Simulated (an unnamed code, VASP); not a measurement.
# How long does HSE06 take for Si30P?

The system is a supercell of composition Si30P with a charge of −1 per cell. A run at the HSE06 level (31 atoms, 1×1×1 shifted k mesh) needed 10 min in VASP, with 1 MPI rank on an Intel Xeon.

Cell: 31 atoms, edges of 9.474 Å, angles of 109.5°, 21.12 Å³ per atom. Single points with forces and stress, run with VASP 6.6.1. Settings: no spin polarisation.

| Method | Basis | k mesh | Gap (eV) | Largest force (eV/Å) | Wall time | Hardware | Notes |
| --- | --- | --- | --- | --- | --- | --- | --- |
| PBE | PAW (P, Si), 400 eV | 2×2×2 shifted | none | 0.186 | 6.0 min | 1 MPI rank, AMD EPYC (Zen 5) |  |
| r²SCAN | PAW (P, Si), 440 eV | 1×1×1 shifted | none | 0.223 | 9.0 min | 1 MPI rank, Intel Xeon | symmetry off; also fields on a grid |
| HSE06 | PAW (P, Si), 400 eV | 1×1×1 shifted | – | 0.215 | 10 min | 1 MPI rank, Intel Xeon | PRECFOCK = Fast; symmetry off; also fields on a grid |

No ratio to PBE is drawn for r²SCAN or HSE06, since the runs differ in hardware and settings. The times of r²SCAN and HSE06 include a first step with PBE, which took 2.6 min and 2.0 min.

Cell: 31 atoms, edges of 9.474 Å, angles of 109.5°, 21.12 Å³ per atom. Its atoms' positions may differ from those above. Single points with forces, computed with the unnamed code. Settings: a 1×1×1 shifted k mesh; spin-polarised; total moment held. Hardware for each run: one NVIDIA H100 GPU and 2 threads of an AMD EPYC 7R13 (Zen 3).

| Method | Basis | Gap (eV) | Largest force (eV/Å) | Net moment (μB) |
| --- | --- | --- | --- | --- |
| PBE | PAW (an earlier set), 550 eV | 0.46 | 0.003 | 2.00 |
| r²SCAN | PAW (an earlier set), 500 eV | 0.79 | 0.199 | 2.00 |

Each step of the HSE06 run was launched with `mpirun -np 1 vasp_std > vasp.out`.

Each time is the wall time of a single run on a shared host, where other jobs can slow it. Gaps lie between the cell's highest filled and lowest empty level on the k mesh. The 1×1×1 mesh is coarse, and a denser one would cost more. The results hold for the settings shown, and need not be converged.
